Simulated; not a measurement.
# What PBE and r²SCAN cost for AuIn3F3

The system is a crystal of composition AuIn3F3. A run at the r²SCAN level (7 atoms, 6×6×6 k mesh) took 21 s, on 1 thread of an Arm Neoverse V1. Every run below took under a minute.

Cell: 7 atoms, space group Pm-3m, edges of 5.280 Å, angles of 90°, 21.03 Å³ per atom. Single points with forces and stress, run with an electronic-structure code. Settings: no spin polarisation. Hardware for each run: 1 thread of an Arm Neoverse V1.

| Method | Basis | k mesh | Gap (eV) | Pressure (GPa) | Wall time |
| --- | --- | --- | --- | --- | --- |
| PBE | PAW, 420 eV | 4×4×4 | none | −0.1 | 4.5 s |
| r²SCAN | PAW, 500 eV | 6×6×6 | none | −3.1 | 21 s |

No ratio is drawn from the two times, since the runs differ in settings.

The r²SCAN run was launched with `dft run input.yaml --threads 1 --pin off --max-ram 2560MiB --backend cpu --events-out ev --progress --plain --runs-dir out`.

Times are wall-clock times, each measured once on a host shared with other jobs, which makes it rough. The times of the program are those of a development build of December 2026. Results belong to these settings; their convergence is not shown here.
